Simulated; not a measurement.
Si3PH3: results and run times by method

Si3PH3 (SMILES [Si]=[SiH]P=[SiH2]) has 7 atoms, and is taken here as neutral and with spin multiplicity 1. A run at the r²SCAN-D4/def2-SVP level (87 basis functions) finished in 2.6 s, on 1 thread of an Arm Neoverse V2.

Neighbour distances: Si–P 2.07 to 2.26 Å, Si–Si 2.18 Å, Si–H 1.45 to 1.49 Å. Single points, run with an electronic-structure code. Each run used 1 thread of an Arm Neoverse V2.

Method     Basis                    Energy (hartree)  HOMO–LUMO gap (eV)  Wall time  Notes
r²SCAN-D4  def2-SVP (87 functions)  −1211.03302       1.12                2.6 s      no search from other starts
HF         STO-3G (39 functions)    −1195.22315       –                   0.30 s

No cost ratio is given, since the runs differ in settings.

The r²SCAN-D4/def2-SVP run was launched with:
    dft run input.yaml --threads 1 --pin off --max-ram 2610MiB --events-out events.jsonl --progress --plain --runs-dir runs

Each time is the wall time of a single run on a shared host, where other jobs can slow it. The program was a development build of December 2026, and later builds may differ in speed. Unless noted, its times include a search for a lower state from other starts. The results hold for the settings shown, and need not be converged.
